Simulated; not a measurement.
The cost of calculations on C4H4F2O3

C4H4F2O3 (SMILES OC=COC(O)=C(F)F) has 13 atoms, and is taken here as neutral and with spin multiplicity 1. A run at the r²SCAN-D4/def2-SVP level (146 basis functions) needed 3.6 s, on 2 threads of an Arm Neoverse V2. Every run below took under ten seconds.

Neighbour distances include: C–F 1.33 to 1.35 Å, C–O 1.34 to 1.40 Å, C–C 1.33 to 1.34 Å, O–H 0.97 Å. Single points, computed with an electronic-structure code. Hardware for each run: 2 threads of an Arm Neoverse V2.

Method     Basis                     Energy (hartree)  HOMO–LUMO gap (eV)  Wall time  Notes
r²SCAN-D4  def2-SVP (146 functions)  −579.38054        4.85                3.6 s      no search from other starts
HF         STO-3G (49 functions)     −569.44281        –                   0.28 s

No cost ratio is given, since the runs differ in settings.

The r²SCAN-D4/def2-SVP run was launched with:
    dft run input.yaml --threads 2 --pin off --max-ram 5220MiB --events-out events.jsonl --progress --plain --runs-dir runs

Times are wall-clock times, each measured once on a host shared with other jobs, which makes it rough. The times of the program are those of a development build of December 2026. Unless noted, its times include a search for a lower state from other starts. The results hold for the settings shown, and need not be converged.
